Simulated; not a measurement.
# What PBE and CCSD(T) cost for C4H12Be2O2

C4H12Be2O2 has 20 atoms, and is taken here as neutral and with spin multiplicity 1. A run at the CCSD(T)/def2-SVP level (162 basis functions) took 79 s, on 4 threads of an Arm Neoverse V1, building on an earlier run.

Neighbour distances include: Be–O 1.61 Å, C–C 1.54 Å, Be–C 1.71 Å, Be–Be 2.31 Å. Single points, run with an electronic-structure code. Settings: no search from other starts. Each run used 4 threads of an Arm Neoverse V1.

| Method | Basis | Energy (hartree) | Correlation energy (hartree) | HOMO–LUMO gap (eV) | Dipole (D) | Wall time | Notes |
| --- | --- | --- | --- | --- | --- | --- | --- |
| PBE-D4 | def2-TZVP (296 functions) | −339.45874 | – | 4.69 | 0.02 | 4.3 s | started from an earlier run; also forces |
| r²SCAN-D4 | def2-TZVP (296 functions) | −339.71529 | – | 5.58 | – | 7.0 s | started from an earlier run |
| HF | STO-3G (52 functions) | −333.45362 | – | 17.18 | – | 0.25 s |  |
| B3LYP-D4 | def2-TZVP (296 functions) | −339.96120 | – | 6.20 | – | 6.0 s | started from an earlier run |
| PBE0-D4 | def2-TZVP (296 functions) | −339.50329 | – | 6.69 | – | 5.5 s | started from an earlier run |
| PBE-QIDH | def2-TZVP (296 functions) | −339.45218 | – | – | – | 11 s | 6 frozen orbitals; started from an earlier run |
| MP2 | def2-TZVP (296 functions) | −339.09241 | −1.31683 | – | – | 6.5 s | 6 frozen orbitals; started from an earlier run |
| CCSD(T) | def2-SVP (162 functions) | −338.52341 | −1.13364 | – | – | 79 s | 6 frozen orbitals; started from an earlier run |

No ratio to PBE-D4/def2-TZVP is drawn for the higher levels, since the runs differ in settings.

The CCSD(T)/def2-SVP run was launched with `dft run in.yaml --threads 4 --pin off --events-out ev --progress --plain --max-ram 4787MiB`.

Each time is the wall time of a single run on a host shared with other jobs, which makes it rough. The program was a development build of December 2026, and later builds may differ in speed. The results hold for the settings shown, and need not be converged.
